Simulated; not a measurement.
K7Zn8F24 at 2 levels of theory: results, times and hardware

The system is a supercell of composition K7Zn8F24 with a charge of −1 per cell. A run at the HSE06 level (39 atoms, 1×1×1 shifted k mesh) needed 6.4 s, on one NVIDIA GB200 GPU and 8 threads of an Arm Neoverse V2.

Cell: 39 atoms, edges of 8.105 Å, angles of 90°, 13.65 Å³ per atom. Single point with forces, populations and analysis of states, run with an electronic-structure code. Settings: plane waves to 420 eV with PAW; a 1×1×1 shifted k mesh; no spin polarisation; symmetry off. HSE06 took 6.4 s on one NVIDIA GB200 GPU and 8 threads of an Arm Neoverse V2. Result: gap 7.51 eV, largest force 0.028 eV/Å.

Starting cell: 39 atoms, edges of 8.105 Å, angles of 90°, 13.65 Å³ per atom. Its atoms' positions may differ from those above. Relaxation of the atoms, run with an electronic-structure code. Further output: populations. Settings: plane waves to 420 eV with PAW; a 1×1×1 shifted k mesh; no spin polarisation; symmetry off. PBEsol took 2.4 s on one NVIDIA GB200 GPU and 8 threads of an Arm Neoverse V2. Result: gap 4.90 eV.

The HSE06 run was launched with:
    dft run in.yaml --threads 8 --pin off --max-ram 118750MiB --runs-dir r --events-out ev --progress --plain --backend cuda --devices 0, --max-vram 170GiB

Times are wall-clock times, each measured once on a host shared with other jobs, which makes it rough. Other jobs may have used the GPU too. The times of the program are those of a development build of December 2026. Gaps lie between the cell's highest filled and lowest empty level on the k mesh. The 1×1×1 mesh is coarse, and a denser one would cost more. The results hold for the settings shown, and need not be converged.
